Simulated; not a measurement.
# What PBE and CCSD(T) cost for C2H4BN

C2H4BN has 8 atoms, and is taken here as neutral and with spin multiplicity 1. A run at the CCSD(T)/def2-TZVPP level (180 basis functions) needed 21 s, on 2 threads of a virtual AMD Turin. Every run below took under a minute.

Neighbour distances include: C–N 1.27 Å, C–C 1.46 Å, B–N 1.52 Å, B–C 1.61 Å. Single points, computed with an electronic-structure code. Settings: def2-TZVPP (180 functions). Each run used 2 threads of a virtual AMD Turin.
- PBE-D4: 1.9 s; energy −157.93293 hartree
- r²SCAN-D4: 2.4 s; energy −158.04240 hartree
- B3LYP-D4: 1.7 s; energy −158.15628 hartree
- PBE0-D4: 1.9 s; energy −157.94774 hartree, HOMO–LUMO gap 3.39 eV
- ωB97M-V: 4.5 s; energy −158.07695 hartree
- CCSD(T) (4 frozen orbitals): 21 s; energy −157.79185 hartree, correlation energy −0.66511 hartree

With matching settings and hardware, r²SCAN-D4 took about 1.3 times as long as PBE-D4, ωB97M-V about 2.4 times and CCSD(T) about 11 times.

The CCSD(T) run was launched with `dft run in.yaml --threads 2 --pin off --events-out ev --progress --plain --max-ram 4352MiB`.

Each time is the wall time of a single run on a host shared with other jobs, which makes it rough. The times of the program are those of a development build of December 2026. Unless noted, its times include a search for a lower state from other starts. Results belong to these settings; their convergence is not shown here.
